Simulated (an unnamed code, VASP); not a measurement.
# How long does r²SCAN take for Mn2Al2Se5?

The system is a crystal of composition Mn2Al2Se5. A relaxation of cell and atoms at the r²SCAN-D3(BJ) level (9 atoms, 6×6×2 k mesh) needed 82 s in the unnamed code, on 8 threads of an Arm Neoverse V1, building on an earlier run.

Starting cell: 9 atoms, space group P-3m1, edges of 3.851, 3.851 and 16.024 Å, angles of 90°, 90° and 120°, 22.86 Å³ per atom. Relaxation of cell and atoms, computed with the unnamed code. Further output: populations. Settings: plane waves to 500 eV with PAW; a 6×6×2 k mesh; spin-polarised; started from an earlier run. r²SCAN-D3(BJ) took 82 s on 8 threads of an Arm Neoverse V1. Result: relaxed volume 22.73 Å³/atom, gap 1.13 eV.

Starting cell: 9 atoms, space group P-3m1, edges of 3.872, 3.872 and 16.000 Å, angles of 90°, 90° and 120°, 23.08 Å³ per atom. Relaxation of cell and atoms, run with VASP 6.6.1. Further output: populations. Settings: plane waves to 500 eV with PAW (Al, Mn_pv, Se); a 6×6×2 k mesh; spin-polarised; PBE-D3(BJ)+U (U = 3.9 eV on Mn). Result: relaxed volume 22.91 Å³/atom, gap 0.79 eV.

A busy host probably lengthened the run of PBE-D3(BJ)+U.

The r²SCAN-D3(BJ) run was launched with `dft run input.yaml --threads 8 --pin off --max-ram 22528MiB --backend cpu --events-out ev --progress --plain --runs-dir out`.

Each time is the wall time of a single run on a shared host, where other jobs can slow it. The times of the unnamed code are those of a development build of December 2026. With spin, its times can include a search for a lower state. Gaps are read on the k mesh, which can miss the band edges. Results belong to these settings; their convergence is not shown here.
